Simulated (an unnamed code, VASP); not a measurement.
The cost of calculations on Ga2PbTe4

The system is a crystal of composition Ga2PbTe4. A relaxation of the atoms at the r²SCAN level (7 atoms, 5×5×5 k mesh) needed 18 min in VASP, with 4 MPI ranks on an AMD EPYC 9R14 (Zen 4).

Starting cell: 7 atoms, space group I-4, edges of 6.200, 6.200 and 7.438 Å, angles of 65.4°, 65.4° and 90°, 33.00 Å³ per atom. Relaxation of the atoms, run with VASP 6.6.1. Settings: plane waves to 520 eV with PAW (Ga_d, Pb_d, Te); a 5×5×5 k mesh; no spin polarisation. r²SCAN took 18 min with 4 MPI ranks on an AMD EPYC 9R14 (Zen 4). Result: gap 0.70 eV.

The time of r²SCAN includes a first step with PBE, which took 42 s.

Another cell: 7 atoms, space group I-4, edges of 6.173, 6.173 and 7.406 Å, angles of 65.4°, 65.4° and 90°, 32.57 Å³ per atom. Single point with forces, stress and fields on a grid, computed with the unnamed code. Settings: plane waves to 420 eV with PAW; a 4×4×4 k mesh; no spin polarisation; LDA. Result: no gap, pressure 3.7 GPa, largest force 1.584 eV/Å.

The forces show that the atoms are well away from equilibrium.

Each step of the r²SCAN run was launched with:
    mpirun -np 4 vasp_std > vasp.out

Times are wall-clock times, each measured once on a shared host, where other jobs can slow it. Gaps are read on the k mesh, which can miss the band edges. Results belong to these settings; their convergence is not shown here.
